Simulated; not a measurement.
# What r²SCAN and CCSD(T) cost for Si2H3OBrCl

Si2H3OBrCl (SMILES Cl[SiH+]O[SiH2]Br) has 8 atoms, and is taken here with a charge of +1 and with spin multiplicity 1. A run at the CCSD(T)/def2-SVP level (115 basis functions) needed 14 s, on 2 threads of an Intel Xeon Platinum 8259CL (Cascade Lake).

Neighbour distances: Si–Br 2.20 Å, Si–Cl 1.98 Å, Si–O 1.57 to 1.75 Å, Si–H 1.47 Å. Single points, run with an electronic-structure code. Each run used 2 threads of an Intel Xeon Platinum 8259CL (Cascade Lake).

| Method | Basis | Energy (hartree) | Correlation energy (hartree) | Wall time | Notes |
| --- | --- | --- | --- | --- | --- |
| MP2 | def2-TZVPP (247 functions) | −3687.27882 | −0.90487 | 10 s | 25 frozen orbitals |
| CCSD(T) | def2-SVP (115 functions) | −3686.35653 | −0.77224 | 14 s | 25 frozen orbitals |

No ratio is drawn from the two times, since the runs differ in settings.

Another geometry was used too. Neighbour distances: Si–Br 2.18 Å, Si–Cl 1.93 Å, Si–O 1.56 to 1.73 Å, Si–H 1.44 to 1.45 Å. Single point, run with an electronic-structure code. Settings: def2-SVP (115 functions); no search from other starts. r²SCAN-D4 took 3.3 s on 2 threads of an Intel Xeon Platinum 8259CL (Cascade Lake). Result: energy −3689.40176 hartree, HOMO–LUMO gap 3.15 eV.

The CCSD(T)/def2-SVP run was launched with `dft run input.yaml --threads 2 --pin off --max-ram 4350MiB --events-out events.jsonl --progress --plain --runs-dir runs`.

Each time is the wall time of a single run on a shared host, where other jobs can slow it. The program was a development build of December 2026, and later builds may differ in speed. Unless noted, its times include a search for a lower state from other starts. Results belong to these settings; their convergence is not shown here.
